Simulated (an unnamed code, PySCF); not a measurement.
# Timings for C5H4FP: r²SCAN, CCSD(T) and more

C5H4FP (SMILES Fc1ccccp1) has 11 atoms, and is taken here as neutral and with spin multiplicity 1. A run at the CCSD(T)/def2-SVP level (122 basis functions) needed 19 s in the unnamed code, on 2 threads of an Arm Neoverse V2.

Neighbour distances: C–P 1.75 to 1.77 Å, C–F 1.35 Å, C–C 1.40 Å, C–H 1.10 Å. Single points, computed with the unnamed code. Hardware for each run: 2 threads of an Arm Neoverse V2.

| Method | Basis | Energy (hartree) | Correlation energy (hartree) | Wall time | Notes |
| --- | --- | --- | --- | --- | --- |
| MP2 | def2-TZVPP (284 functions) | −633.11423 | −1.17725 | 9.6 s | 11 frozen orbitals |
| CCSD(T) | def2-SVP (122 functions) | −632.50833 | −1.02530 | 19 s | 11 frozen orbitals |

No ratio is drawn from the two times, since the runs differ in settings.

Another geometry was used too. Neighbour distances: C–P 1.73 to 1.74 Å, C–F 1.36 Å, C–C 1.38 to 1.39 Å, C–H 1.08 Å. TDDFT calculation with polarisability and fields on a grid, computed with PySCF 2.14.0 (with in-house routines). Settings: def2-SVPD (179 functions); density fitting; PBE0 (6 singlets and 2 triplets). Result: lowest singlet excitation 4.75 eV, HOMO–LUMO gap 5.54 eV.

Neighbour distances: C–P 1.73 to 1.74 Å, C–F 1.36 Å, C–C 1.38 to 1.39 Å, C–H 1.08 Å. Single point, computed with the unnamed code. Settings: def2-SVP (122 functions); no search from other starts. r²SCAN-D4 took 2.4 s on 2 threads of an Arm Neoverse V2. Result: energy −633.60987 hartree, HOMO–LUMO gap 4.11 eV.

The CCSD(T)/def2-SVP run was launched with `dft run input.yaml --threads 2 --pin off --max-ram 5220MiB --events-out events.jsonl --progress --plain --runs-dir runs`.

Each time is the wall time of a single run on a shared host, where other jobs can slow it. The unnamed code was a development build of December 2026, and later builds may differ in speed. Unless noted, its times include a search for a lower state from other starts. The results hold for the settings shown, and need not be converged.
